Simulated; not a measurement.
# C3H9AuF3P: results and run times by method

C3H9AuF3P has 17 atoms, and is taken here as neutral and with spin multiplicity 3, which need not be its ground state. A run at the MP2/def2-TZVP level (317 basis functions) needed 42 s, on 4 threads of an Arm Neoverse N1, building on an earlier run. Every run below took under a minute.

Neighbour distances: Au–C 2.17 to 2.18 Å, P–F 1.62 to 1.63 Å, C–H 1.10 to 1.11 Å. No bond of normal length joins C3H9Au and PF3, which come within 2.78 Å. Single points, computed with an electronic-structure code. Settings: def2-TZVP (317 functions); unrestricted; no search from other starts; core potential; started from an earlier run. Each run used 4 threads of an Arm Neoverse N1.
- PBE-D4: 15 s; energy −896.00280 hartree
- r²SCAN-D4: 32 s; energy −896.40021 hartree
- HF: 36 s; energy −892.83903 hartree
- PBE0-D4: 41 s; energy −895.98447 hartree
- MP2 (11 frozen orbitals): 42 s; energy −894.74112 hartree, correlation energy −1.90209 hartree

No ratio to PBE-D4 is drawn for r²SCAN-D4, PBE0-D4 or MP2, because of a start from an earlier run.

The MP2 run was launched with `dft run in.yaml --threads 4 --pin off --events-out ev --progress --plain --max-ram 4787MiB`.

Times are wall-clock times, each measured once on a host shared with other jobs, which makes it rough. The program was a development build of December 2026, and later builds may differ in speed. The results hold for the settings shown, and need not be converged.
